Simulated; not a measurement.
# What PBE and PBE0 cost for Se4

Se4 has 4 atoms, and is taken here with a charge of +1 and with spin multiplicity 2. A run at the PBE0-D4/def2-TZVP level (192 basis functions) took 21 s, on 2 threads of an Intel Xeon Platinum 8259CL (Cascade Lake), building on an earlier run.

Neighbour distances: Se–Se 2.33 Å. Single points, computed with an electronic-structure code. Settings: def2-TZVP (192 functions); unrestricted; no search from other starts; started from an earlier run. Each one ran with 2 threads of an Intel Xeon Platinum 8259CL (Cascade Lake).

| Method | Energy (hartree) | Wall time |
| --- | --- | --- |
| PBE-D4 | −9604.56388 | 10 s |
| r²SCAN-D4 | −9605.93326 | 22 s |
| PBE0-D4 | −9604.84879 | 21 s |

No ratio to PBE-D4 is drawn for r²SCAN-D4 or PBE0-D4, because of a start from an earlier run.

The PBE0-D4 run was launched with `dft run in.yaml --threads 2 --pin off --events-out ev --progress --plain --max-ram 4352MiB`.

Each time is the wall time of a single run on a shared host, where other jobs can slow it. The times of the program are those of a development build of December 2026. Results belong to these settings; their convergence is not shown here.
